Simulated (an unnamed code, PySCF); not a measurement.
# Timings for C5H4FNS: r²SCAN, CCSD(T) and more

C5H4FNS (SMILES C=Cc1nc(F)cs1) has 12 atoms, and is taken here as neutral and with spin multiplicity 1. A run at the CCSD(T)/def2-SVP level (136 basis functions) took 29 s in the unnamed code, on 4 threads of an Arm Neoverse V1.

Neighbour distances include: C–S 1.73 to 1.77 Å, C–F 1.33 Å, C–N 1.32 to 1.35 Å, C–C 1.35 to 1.46 Å. Single points, computed with the unnamed code. Hardware for each run: 4 threads of an Arm Neoverse V1.

| Method | Basis | Energy (hartree) | Correlation energy (hartree) | Wall time | Notes |
| --- | --- | --- | --- | --- | --- |
| MP2 | def2-TZVPP (315 functions) | −744.59262 | −1.40511 | 12 s | 12 frozen orbitals |
| CCSD(T) | def2-SVP (136 functions) | −743.85910 | −1.21366 | 29 s | 12 frozen orbitals |

No ratio is drawn from the two times, since the runs differ in settings.

Another geometry was used too. Neighbour distances include: C–S 1.71 to 1.76 Å, C–F 1.33 Å, C–N 1.29 to 1.34 Å, C–C 1.33 to 1.44 Å. NMR calculation with field gradients and a triplet excitation, run with PySCF 2.14.0 (with in-house routines). Settings: pcSseg-1 (163 functions); density fitting; PBE0. Result: mean C shielding 45.5 ppm, mean H shielding 25.23 ppm, HOMO–LUMO gap 4.94 eV.

Neighbour distances include: C–S 1.71 to 1.76 Å, C–F 1.33 Å, C–N 1.29 to 1.34 Å, C–C 1.33 to 1.44 Å. Single point, run with the unnamed code. Settings: def2-SVP (136 functions); no search from other starts. r²SCAN-D4 took 2.3 s on 4 threads of an Arm Neoverse V1. Result: energy −745.10248 hartree.

The CCSD(T)/def2-SVP run was launched with `dft run input.yaml --threads 4 --pin off --max-ram 7830MiB --events-out events.jsonl --progress --plain --runs-dir runs`.

Times are wall-clock times, each measured once on a shared host, where other jobs can slow it. The times of the unnamed code are those of a development build of December 2026. Unless noted, its times include a search for a lower state from other starts. Results belong to these settings; their convergence is not shown here.
